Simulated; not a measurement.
# How long does CCSD(T) take for CH4OSiTe?

CH4OSiTe (SMILES [TeH][SiH]1CO1) has 8 atoms, and is taken here as neutral and with spin multiplicity 1. A run at the CCSD(T)/def2-TZVPP level (210 basis functions) finished in 1.8 min, on 4 threads of an Arm Neoverse V1. Every run below took under five minutes.

Neighbour distances include: Si–Te 2.46 Å, Si–O 1.66 Å, Si–C 1.80 Å, C–O 1.48 Å. Single points, computed with an electronic-structure code. Settings: core potential. Each one ran with 4 threads of an Arm Neoverse V1.

| Method | Basis | Energy (hartree) | Correlation energy (hartree) | HOMO–LUMO gap (eV) | Dipole (D) | Wall time | Notes |
| --- | --- | --- | --- | --- | --- | --- | --- |
| PBE-D4 | def2-TZVPP (210 functions) | −673.03085 | – | 3.91 | 1.50 | 2.5 s | also forces |
| r²SCAN-D4 | def2-TZVPP (210 functions) | −673.33217 | – | 4.37 | 1.55 | 5.0 s | also forces |
| B3LYP-D4 | def2-TZVPP (210 functions) | −673.43296 | – | 5.34 | 1.71 | 4.9 s | also forces |
| PBE0-D4 | def2-TZVPP (210 functions) | −673.07748 | – | 5.78 | – | 3.4 s |  |
| ωB97X-V | def2-TZVPP (210 functions) | −673.21084 | – | 9.99 | – | 8.0 s |  |
| B2PLYP | def2-TZVPP (210 functions) | −672.92739 | – | – | – | 6.5 s | 11 frozen orbitals |
| MP2 | def2-QZVPP (386 functions) | −672.24920 | −1.18651 | – | – | 23 s | 11 frozen orbitals |
| CCSD(T) | def2-TZVPP (210 functions) | −672.06736 | −1.02131 | – | – | 1.8 min | 11 frozen orbitals |

With matching settings and hardware, r²SCAN-D4/def2-TZVPP took about 2.0 times as long as PBE-D4/def2-TZVPP, and B3LYP-D4/def2-TZVPP about 2.0 times. No ratio to PBE-D4/def2-TZVPP is drawn for the other higher levels, since the runs differ in settings.

The CCSD(T)/def2-TZVPP run was launched with `dft run in.yaml --threads 4 --pin off --events-out ev --progress --plain --max-ram 10444MiB`.

Times are wall-clock times, each measured once on a host shared with other jobs, which makes it rough. The program was a development build of December 2026, and later builds may differ in speed. Unless noted, its times include a search for a lower state from other starts. Results belong to these settings; their convergence is not shown here.
